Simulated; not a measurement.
# Ca3Cd: results and run times by method

The system is a crystal of composition Ca3Cd. A run at the r²SCAN level (4 atoms, 10×10×10 k mesh) took 85 s, on 1 thread of an Arm Neoverse V1.

Cell: 4 atoms, space group Fm-3m, edges of 5.736 Å, angles of 60°, 33.36 Å³ per atom. Single points with forces, stress, bands on a path, DOS, Bader charges, populations and fields on a grid, computed with an electronic-structure code. Settings: a 10×10×10 k mesh; no spin polarisation. Hardware for each run: 1 thread of an Arm Neoverse V1.
- PBE (plane waves to 420 eV with PAW): 45 s; no gap, pressure 0.0 GPa
- r²SCAN (plane waves to 500 eV with PAW): 85 s; no gap, pressure −0.2 GPa

No cost ratio is given, since the runs differ in settings.

The r²SCAN run was launched with `dft run input.yaml --threads 1 --pin off --max-ram 2048MiB --backend cpu --events-out ev --progress --plain --runs-dir out`.

Each time is the wall time of a single run on a host shared with other jobs, which makes it rough. The times of the program are those of a development build of December 2026. The results hold for the settings shown, and need not be converged.
